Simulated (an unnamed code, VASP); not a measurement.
Timings for Sr2CuSbO6: PBE and r²SCAN

The system is a crystal of composition Sr2CuSbO6. A run at the r²SCAN level (10 atoms, 5×5×5 k mesh) took 20 min in VASP, with 1 MPI rank on an Intel Xeon Platinum 8488C (Sapphire Rapids).

Starting cell: 10 atoms, space group Fm-3m, edges of 5.583 Å, angles of 60°, 12.30 Å³ per atom. Relaxation of the atoms, run with the unnamed code. Further output: DOS, Bader charges, populations and fields on a grid. Settings: plane waves to 420 eV with PAW; a 5×5×5 k mesh; spin-polarised; started from an earlier run. Result: no gap, net moment 0.47 μB.

Another cell: 10 atoms, space group Fm-3m, edges of 5.587 Å, angles of 60°, 12.33 Å³ per atom. Single point with forces, stress and populations, run with VASP 6.6.1. Settings: plane waves to 660 eV with PAW (Cu, O, Sb, Sr_sv); a 5×5×5 k mesh; spin-polarised. r²SCAN took 20 min with 1 MPI rank on an Intel Xeon Platinum 8488C (Sapphire Rapids). Result: no gap, pressure −1.0 GPa, largest force 0.181 eV/Å, net moment 0.95 μB.

The time of r²SCAN includes a first step with PBE, which took 3.8 min. A busy host probably lengthened the run of r²SCAN.

Each step of the r²SCAN run was launched with:
    mpirun -np 1 vasp_std > vasp.out

Times are wall-clock times, each measured once on a shared host, where other jobs can slow it. The unnamed code was a development build of December 2026. Results belong to these settings; their convergence is not shown here.
